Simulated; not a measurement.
# Al5As5: results and run times by method

Al5As5 has 10 atoms, and is taken here with a charge of −1 and with spin multiplicity 2. A run at the PBE0-D4/def2-SVP level (250 basis functions) finished in 66 s, on 4 threads of an Arm Neoverse V1. Every run below took under five minutes.

Neighbour distances: As–As 2.54 Å, Al–As 2.45 to 2.85 Å, Al–Al 2.78 to 2.92 Å. Single points, computed with an electronic-structure code. Settings: def2-SVP (250 functions); unrestricted; no search from other starts. Each run used 4 threads of an Arm Neoverse V1.
- PBE-D4 (started from an earlier run): 26 s; energy −12387.87836 hartree
- HF (started from an earlier run): 84 s; energy −12379.04810 hartree
- PBE0-D4: 66 s; energy −12388.28854 hartree

No ratio to PBE-D4 is drawn for PBE0-D4, since the runs differ in settings. ⟨S²⟩ of the unrestricted determinant reaches 0.92, against 0.75 for a pure spin state.

The PBE0-D4 run was launched with `dft run in.yaml --threads 4 --pin off --events-out ev --progress --plain --max-ram 6963MiB`.

Each time is the wall time of a single run on a host shared with other jobs, which makes it rough. The times of the program are those of a development build of December 2026. Results belong to these settings; their convergence is not shown here.
